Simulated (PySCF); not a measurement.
# C5H5F3O2: results and run times by method

C5H5F3O2 (SMILES CC(C(=O)O)C(F)=C(F)F) has 15 atoms, and is taken here as neutral and with spin multiplicity 1. An NMR calculation at the PBE0/pcSseg-1 level (195 basis functions) finished in 27 s in PySCF, on 1 thread of an Arm Neoverse V2. Every run below took under a minute.

Neighbour distances include: C–F 1.32 to 1.35 Å, C–O 1.20 to 1.33 Å, C–C 1.33 to 1.53 Å, O–H 0.97 Å. NMR calculations with field gradients, run with PySCF 2.14.0 (with in-house routines). Settings: pcSseg-1 (195 functions); density fitting. Each one ran with 1 thread of an Arm Neoverse V2.
- PBE0: 27 s; mean C shielding 77.6 ppm, mean H shielding 28.83 ppm, HOMO–LUMO gap 7.16 eV
- ωB97X-D: 55 s; mean C shielding 77.0 ppm, mean H shielding 28.94 ppm, HOMO–LUMO gap 10.93 eV

No ratio is drawn from the two times, since the runs differ in settings.

Times are wall-clock times, each measured once on a host shared with other jobs, which makes it rough. Results belong to these settings; their convergence is not shown here.
